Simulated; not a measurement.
# Timings for Pd3S2: PBE, MP2 and more

Pd3S2 has 5 atoms, and is taken here as neutral and with spin multiplicity 1. A run at the MP2/def2-TZVP level (194 basis functions) needed 22 s, on 4 threads of an Arm Neoverse V2, building on an earlier run. Every run below took under a minute.

Neighbour distances: Pd–Pd 2.81 to 2.99 Å, Pd–S 2.24 to 2.38 Å. Single points, computed with an electronic-structure code. Settings: def2-TZVP (194 functions); no search from other starts; core potential; started from an earlier run. Hardware for each run: 4 threads of an Arm Neoverse V2.

| Method | Energy (hartree) | Correlation energy (hartree) | HOMO–LUMO gap (eV) | Dipole (D) | Wall time | Notes |
| --- | --- | --- | --- | --- | --- | --- |
| PBE-D4 | −1180.01595 | – | – | 0.89 | 4.2 s | also forces |
| revPBE-D4 | −1180.33920 | – | – | – | 3.9 s |  |
| r²SCAN-D4 | −1180.34719 | – | 0.02 | – | 11 s |  |
| B3LYP-D4 | −1180.41426 | – | 1.11 | – | 6.5 s |  |
| PBE0-D4 | −1179.93490 | – | 1.38 | – | 7.5 s |  |
| PBE-QIDH | −1179.38603 | – | – | – | 13 s | 10 frozen orbitals |
| MP2 | −1178.16018 | −1.99491 | – | – | 22 s | 10 frozen orbitals |

No ratio to PBE-D4 is drawn for the higher levels, since the runs differ in settings.

The MP2 run was launched with `dft run in.yaml --threads 4 --pin off --events-out ev --progress --plain --max-ram 4787MiB`.

Times are wall-clock times, each measured once on a shared host, where other jobs can slow it. The times of the program are those of a development build of December 2026. The results hold for the settings shown, and need not be converged.
